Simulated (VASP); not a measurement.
What PBEsol and r²SCAN cost for Mg3WSe2

The system is an interface cell of composition Mg3WSe2. A run at the r²SCAN level (6 atoms, 12×12×1 k mesh) took 15 min in VASP, with 1 MPI rank on an Intel Xeon.

Cell: 6 atoms, edges of 3.250, 3.250 and 25.397 Å, angles of 90°, 90° and 120°. Single point with forces and stress, run with VASP 6.6.1. Settings: plane waves to 520 eV with PAW (Mg, Se, W_sv); a 12×12×1 k mesh; no spin polarisation. PBEsol-D4 took 3.2 min with 1 MPI rank on an AMD EPYC (Zen 5). Result: no gap, largest force 0.059 eV/Å.

Another structure of this composition: 6 atoms, edges of 3.314, 3.314 and 25.419 Å, angles of 90°, 90° and 120°. Single point with forces and stress, computed with VASP 6.6.1. Settings: plane waves to 580 eV with PAW (Mg, Se, W_sv); a 12×12×1 k mesh; no spin polarisation. r²SCAN took 15 min with 1 MPI rank on an Intel Xeon. Result: no gap, largest force 0.061 eV/Å.

The time of r²SCAN includes a first step with PBE, which took 5.3 min.

Each step of the r²SCAN run was launched with:
    mpirun -np 1 vasp_std > vasp.out

Each time is the wall time of a single run on a shared host, where other jobs can slow it. Results belong to these settings; their convergence is not shown here.
